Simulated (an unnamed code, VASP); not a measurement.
How long does r²SCAN take for LiCo2Ge?

The system is a crystal of composition LiCo2Ge. A relaxation of cell and atoms at the r²SCAN level (4 atoms, 14×14×14 k mesh) took 87 s in the unnamed code, on 1 thread of an Arm Neoverse V2.

Starting cell: 4 atoms, space group Fm-3m, edges of 3.960 Å, angles of 60°, 10.98 Å³ per atom. Relaxation of cell and atoms, run with the unnamed code. Settings: plane waves to 500 eV with PAW; a 14×14×14 k mesh; no spin polarisation. r²SCAN took 87 s on 1 thread of an Arm Neoverse V2. Result: relaxed volume 10.63 Å³/atom, no gap.

The cell is the same as at the start above. Single point, run with VASP 6.6.1. Settings: plane waves to 750 eV with PAW (Co, Ge_d, Li_sv); a 6×6×6 k mesh; no spin polarisation; PBE, with 1 MPI rank on an Intel Xeon 6975P-C (Granite Rapids). Result: no gap, pressure 0.2 GPa.

The r²SCAN run was launched with:
    dft run input.yaml --threads 1 --pin off --max-ram 2560MiB --backend cpu --events-out ev --progress --plain --runs-dir out

Each time is the wall time of a single run on a host shared with other jobs, which makes it rough. The unnamed code was a development build of December 2026, and later builds may differ in speed. The results hold for the settings shown, and need not be converged.
